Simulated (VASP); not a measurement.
# How long does r²SCAN take for YGe3O8?

The system is a supercell of composition YGe3O8. A run at the r²SCAN level (12 atoms, 2×2×2 shifted k mesh) took 5.6 min in VASP, with 1 MPI rank on an AMD EPYC 7R43 (Zen 3). Every run below took under ten minutes.

Cell: 12 atoms, edges of 4.428, 4.428 and 5.769 Å, angles of 90°, 9.43 Å³ per atom. Single points with forces, stress and populations, computed with VASP 6.6.1. Settings: a 2×2×2 shifted k mesh; spin-polarised.
- PBEsol (plane waves to 520 eV with PAW (Ge_d, O, Y_sv)): 1.9 min with 1 MPI rank on an Intel Xeon; gap 0.05 eV, pressure 47.4 GPa, largest force 12.493 eV/Å, net moment 0.97 μB
- r²SCAN (plane waves to 580 eV with PAW (Ge_d, O, Y_sv); also fields on a grid): 5.6 min with 1 MPI rank on an AMD EPYC 7R43 (Zen 3); gap 0.05 eV, pressure 48.3 GPa, largest force 13.186 eV/Å, net moment 1.00 μB

No ratio is drawn from the two times, since the runs differ in hardware and settings. The forces show that the atoms are well away from equilibrium. The time of r²SCAN includes a first step with PBE, which took 2.3 min. A busy host probably lengthened the run of r²SCAN.

Each step of the r²SCAN run was launched with `mpirun -np 1 vasp_std > vasp.out`.

Times are wall-clock times, each measured once on a host shared with other jobs, which makes it rough. Gaps lie between the cell's highest filled and lowest empty level on the k mesh. The 2×2×2 mesh is coarse, and a denser one would cost more. Results belong to these settings; their convergence is not shown here.
